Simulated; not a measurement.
# In32AsO47 at 2 levels of theory: results, times and hardware

The system is a supercell of composition In32AsO47. A run at the HSE06 level (80 atoms, 1×1×1 shifted k mesh) finished in 60 s, on one NVIDIA GB200 GPU and 8 threads of an Arm Neoverse V2.

Cell: 80 atoms, edges of 10.161 Å, angles of 90°, 13.12 Å³ per atom. Single point with forces, populations and analysis of states, computed with an electronic-structure code. Settings: plane waves to 420 eV with PAW; a 1×1×1 shifted k mesh; spin-polarised; symmetry off. HSE06 took 60 s on one NVIDIA GB200 GPU and 8 threads of an Arm Neoverse V2. Result: gap 0.29 eV, largest force 0.224 eV/Å, net moment 1.00 μB.

At one k point in this cell, the results of HSE06 may be off.

Starting cell: 80 atoms, edges of 10.161 Å, angles of 90°, 13.12 Å³ per atom. Its atoms' positions may differ from those above. Relaxation of the atoms, run with an electronic-structure code. Further output: populations. Settings: plane waves to 420 eV with PAW; a 1×1×1 shifted k mesh; spin-polarised; symmetry off. PBEsol took 16 s on one NVIDIA GB200 GPU and 8 threads of an Arm Neoverse V2. Result: no gap.

The HSE06 run was launched with `dft run in.yaml --threads 8 --pin off --max-ram 118750MiB --runs-dir r --events-out ev --progress --plain --backend cuda --devices 0, --max-vram 170GiB`.

Times are wall-clock times, each measured once on a host shared with other jobs, which makes it rough. Other jobs may have used the GPU too. The times of the program are those of a development build of December 2026. With spin, its times can include a search for a lower state. Gaps lie between the cell's highest filled and lowest empty level on the k mesh. The 1×1×1 mesh is coarse, and a denser one would cost more. Some runs may not have reached the lowest state. The results hold for the settings shown, and need not be converged.
